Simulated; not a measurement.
# What HF and r²SCAN cost for AlSnSi2H6

AlSnSi2H6 has 10 atoms, and is taken here with a charge of +1 and with spin multiplicity 1. A run at the r²SCAN-D4/def2-SVP level (110 basis functions) needed 1.2 s, on 2 threads of an Intel Xeon 6975P-C (Granite Rapids).

Neighbour distances: Sn–Si 2.69 Å, Al–Si 2.42 to 2.50 Å, Si–H 1.48 to 1.51 Å, Al–H 1.78 Å. No bond of normal length joins AlSnSi2H5 and H, which come within 2.04 Å. Single points, run with an electronic-structure code. Each run used 2 threads of an Intel Xeon 6975P-C (Granite Rapids).

| Method | Basis | Energy (hartree) | HOMO–LUMO gap (eV) | Wall time | Notes |
| --- | --- | --- | --- | --- | --- |
| r²SCAN-D4 | def2-SVP (110 functions) | −1038.73516 | 1.77 | 1.2 s | no search from other starts; core potential |
| HF | STO-3G (60 functions) | −6776.72530 | – | 0.52 s |  |

No cost ratio is given, since the runs differ in settings.

The r²SCAN-D4/def2-SVP run was launched with `dft run input.yaml --threads 2 --pin off --max-ram 4350MiB --events-out events.jsonl --progress --plain --runs-dir runs`.

Times are wall-clock times, each measured once on a shared host, where other jobs can slow it. The times of the program are those of a development build of December 2026. Unless noted, its times include a search for a lower state from other starts. Results belong to these settings; their convergence is not shown here.
